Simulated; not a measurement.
# Timings for LiAl2: PBE, PBE0 and more

LiAl2 has 3 atoms, and is taken here with a charge of +1 and with spin multiplicity 3, which need not be its ground state. A run at the PBE0-D4/def2-TZVP level (88 basis functions) took 1.9 s, on 4 threads of an Arm Neoverse V2.

Neighbour distances: Al–Al 2.47 Å, Li–Al 2.78 Å. Single points, run with an electronic-structure code. Settings: def2-TZVP (88 functions); unrestricted; no search from other starts. Hardware for each run: 4 threads of an Arm Neoverse V2.

| Method | Energy (hartree) | Wall time | Notes |
| --- | --- | --- | --- |
| PBE-D4 | −491.81754 | 1.1 s | started from an earlier run |
| r²SCAN-D4 | −492.04207 | 1.6 s | started from an earlier run |
| PBE0-D4 | −491.85879 | 1.9 s |  |

No ratio to PBE-D4 is drawn for r²SCAN-D4 or PBE0-D4, because of different settings or a start from an earlier run.

The PBE0-D4 run was launched with `dft run in.yaml --threads 4 --pin off --events-out ev --progress --plain --max-ram 3916MiB`.

Each time is the wall time of a single run on a host shared with other jobs, which makes it rough. The program was a development build of December 2026, and later builds may differ in speed. Results belong to these settings; their convergence is not shown here.
